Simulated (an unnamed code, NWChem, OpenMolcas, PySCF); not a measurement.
# How long does CCSD(T) take for SnSiH6?

SnSiH6 has 8 atoms, and is taken here as neutral and with spin multiplicity 1. A run at the CCSD(T)/def2-TZVPD level (153 basis functions) needed 13 s in the unnamed code, on 4 threads of an Arm Neoverse V2, building on an earlier run.

Neighbour distances: Sn–Si 2.57 Å, Sn–H 1.72 Å, Si–H 1.50 Å. Single points, run with the unnamed code. Settings: no search from other starts; core potential; started from an earlier run. Each run used 4 threads of an Arm Neoverse V2.

| Method | Basis | Energy (hartree) | Correlation energy (hartree) | HOMO–LUMO gap (eV) | Wall time | Notes |
| --- | --- | --- | --- | --- | --- | --- |
| LDA | def2-TZVP (123 functions) | −505.81292 | – | 5.89 | 0.45 s |  |
| PBE-D4 | def2-TZVP (123 functions) | −507.21300 | – | 6.00 | 0.65 s |  |
| B97M-V | def2-TZVP (123 functions) | −507.30984 | – | 6.53 | 3.2 s |  |
| r²SCAN-D4 | def2-TZVP (123 functions) | −507.42815 | – | 6.64 | 1.4 s |  |
| HSE06-D4 | def2-TZVP (123 functions) | −507.24996 | – | 7.11 | 1.1 s |  |
| LC-ωPBE | def2-TZVP (123 functions) | −507.33031 | – | 12.31 | 0.85 s |  |
| ωB97M-V | def2-TZVP (123 functions) | −507.28285 | – | 11.30 | 3.1 s |  |
| B2PLYP | def2-TZVP (123 functions) | −507.03054 | – | – | 1.6 s | 9 frozen orbitals |
| MP2 | def2-TZVP (123 functions) | −506.21211 | −0.45162 | – | 0.70 s | 9 frozen orbitals |
| RPA@PBE | def2-TZVP (123 functions) | −506.48230 | −0.76122 | – | 1.6 s | 9 frozen orbitals |
| CCSD(T) | def2-TZVPD (153 functions) | −506.26956 | −0.50873 | – | 13 s | 9 frozen orbitals |

No ratio to PBE-D4/def2-TZVP is drawn for the higher levels, because of different settings or a start from an earlier run.

Another geometry was used too. Neighbour distances: Sn–Si 2.56 Å, Sn–H 1.71 Å, Si–H 1.49 Å. Single points, run with OpenMolcas 26.06. Settings: def2-SVPD (104 functions); core potential. Each one ran with 1 thread of an AMD EPYC 7R43 (Zen 3).

| Method | Energy (hartree) | Correlation energy (hartree) | HOMO–LUMO gap (eV) | Dipole (D) | Notes |
| --- | --- | --- | --- | --- | --- |
| PBE | −507.09707 | – | 6.00 | 0.26 | also forces |
| r²SCAN | −507.31863 | – | 6.70 | 0.28 | also forces |
| HF | −505.65185 | – | 12.26 | 0.38 | also forces |
| PBE0 | −507.14708 | – | 7.80 | 0.28 | also forces |
| B2PLYP | −506.85515 | – | – | – | 9 frozen orbitals |
| MP2 | −505.89309 | −0.24124 | – | – | 9 frozen orbitals |
| CCSD(T) | −505.95176 | −0.29991 | – | – | 9 frozen orbitals; Cholesky decomposition |

The geometry is the same as just above. Single points, computed with NWChem 7.3.0. Settings: def2-SVPD (104 functions); core potential.

| Method | Energy (hartree) | Correlation energy (hartree) | HOMO–LUMO gap (eV) | Dipole (D) | Hardware | Notes |
| --- | --- | --- | --- | --- | --- | --- |
| PBE | −507.09707 | – | 6.00 | 0.26 | 1 thread, Intel Xeon Platinum 8488C (Sapphire Rapids) | also forces |
| TPSS | −507.22268 | – | – | – | 1 thread, Intel Xeon Platinum 8259CL (Cascade Lake) | also forces |
| HF | −505.65185 | – | – | 0.38 | 1 thread, Intel Xeon Platinum 8488C (Sapphire Rapids) | also forces |
| PBE0 | −507.14708 | – | 7.80 | 0.28 | 1 thread, Intel Xeon Platinum 8488C (Sapphire Rapids) | also forces |
| MP2 | −505.89309 | −0.24124 | – | – | 1 thread, Intel Xeon Platinum 8488C (Sapphire Rapids) | 9 frozen orbitals; also forces |
| CCSD(T) | −505.95176 | −0.29991 | – | – | 1 thread, Intel Xeon Platinum 8488C (Sapphire Rapids) | 9 frozen orbitals |

MP2 gives 80 % of the correlation energy of CCSD(T).

The geometry is the same as just above. Single points, run with PySCF 2.14.0. Each one ran with 1 thread of an Intel Xeon at 2.5 GHz (Skylake/Cascade Lake).

| Method | Basis | Energy (hartree) | Correlation energy (hartree) | HOMO–LUMO gap (eV) | Dipole (D) | Notes |
| --- | --- | --- | --- | --- | --- | --- |
| PBE | STO-3G (42 functions) | −6254.28482 | – | 9.45 | 0.13 | also forces |
| TPSS | def2-SVPD (104 functions) | −507.22268 | – | 6.35 | 0.31 | core potential; also forces |
| HF | def2-SVP (74 functions) | −505.64873 | – | 13.77 | 0.22 | core potential; also forces |
| PBE0 | def2-SVP (74 functions) | −507.14430 | – | 8.38 | 0.15 | core potential; also forces |
| CCSD(T) | def2-TZVP (123 functions) | −506.26428 | −0.50357 | – | – | 9 frozen orbitals; core potential |

No ratio to PBE/STO-3G is drawn for TPSS/def2-SVPD, PBE0/def2-SVP or CCSD(T)/def2-TZVP, since the runs differ in settings.

The CCSD(T)/def2-TZVPD run was launched with `dft run in.yaml --threads 4 --pin off --events-out ev --progress --plain --max-ram 3916MiB`.

Times are wall-clock times, each measured once on a shared host, where other jobs can slow it. The times of the unnamed code are those of a development build of December 2026. Results belong to these settings; their convergence is not shown here.
